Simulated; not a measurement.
# What r²SCAN and PBE0 cost for CH4F2GaN

CH4F2GaN (SMILES C[NH][Ga]([F])[F]) has 9 atoms, and is taken here as neutral and with spin multiplicity 3, which need not be its ground state. A run at the PBE0/def2-TZVPD level (244 basis functions) finished in 13 s, on 2 threads of an Arm Neoverse V2. Every run below took under a minute.

Neighbour distances include: Ga–F 1.74 Å, Ga–N 1.79 Å, C–N 1.44 Å, N–H 1.01 Å. Single point, computed with an electronic-structure code. Settings: def2-TZVPD (244 functions); unrestricted. PBE0 took 13 s on 2 threads of an Arm Neoverse V2. Result: energy −2219.31432 hartree.

Another geometry was used too. Neighbour distances include: Ga–F 1.75 Å, Ga–N 1.87 Å, C–N 1.46 Å, N–H 1.02 Å. Single point, computed with an electronic-structure code. Settings: def2-SVP (108 functions); unrestricted; no search from other starts. r²SCAN-D4 took 3.6 s on 2 threads of an Arm Neoverse V2. Result: energy −2219.11934 hartree.

The PBE0/def2-TZVPD run was launched with `dft run input.yaml --threads 2 --pin off --max-ram 5220MiB --events-out events.jsonl --progress --plain --runs-dir runs`.

Each time is the wall time of a single run on a host shared with other jobs, which makes it rough. The program was a development build of December 2026, and later builds may differ in speed. Unless noted, its times include a search for a lower state from other starts. Results belong to these settings; their convergence is not shown here.
